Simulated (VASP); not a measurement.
# CsBi: results and run times by method

The system is a crystal of composition CsBi. A run at the r²SCAN level (2 atoms, 9×9×9 k mesh) took 3.3 min in VASP, with 1 MPI rank on an Intel Xeon Platinum 8481C (Sapphire Rapids). Every run below took under five minutes.

Cell: 2 atoms, space group Fm-3m, edges of 4.664 Å, angles of 60°, 35.87 Å³ per atom. Single points, computed with VASP 6.6.1. Settings: no spin polarisation.

| Method | Basis | k mesh | Gap (eV) | Pressure (GPa) | Wall time | Hardware | Notes |
| --- | --- | --- | --- | --- | --- | --- | --- |
| PBEsol | PAW (Bi_d, Cs_sv), 500 eV | 5×5×5 | none | 10.9 | 21 s | 1 MPI rank, AMD EPYC (Zen 3) |  |
| r²SCAN | PAW (Bi_d, Cs_sv), 550 eV | 9×9×9 | none | 13.4 | 3.3 min | 1 MPI rank, Intel Xeon Platinum 8481C (Sapphire Rapids) | also fields on a grid |

No ratio is drawn from the two times, since the runs differ in hardware and settings. The time of r²SCAN includes a first step with PBE, which took 40 s.

Each step of the r²SCAN run was launched with `mpirun -np 1 vasp_std > vasp.out`.

Times are wall-clock times, each measured once on a shared host, where other jobs can slow it. The results hold for the settings shown, and need not be converged.
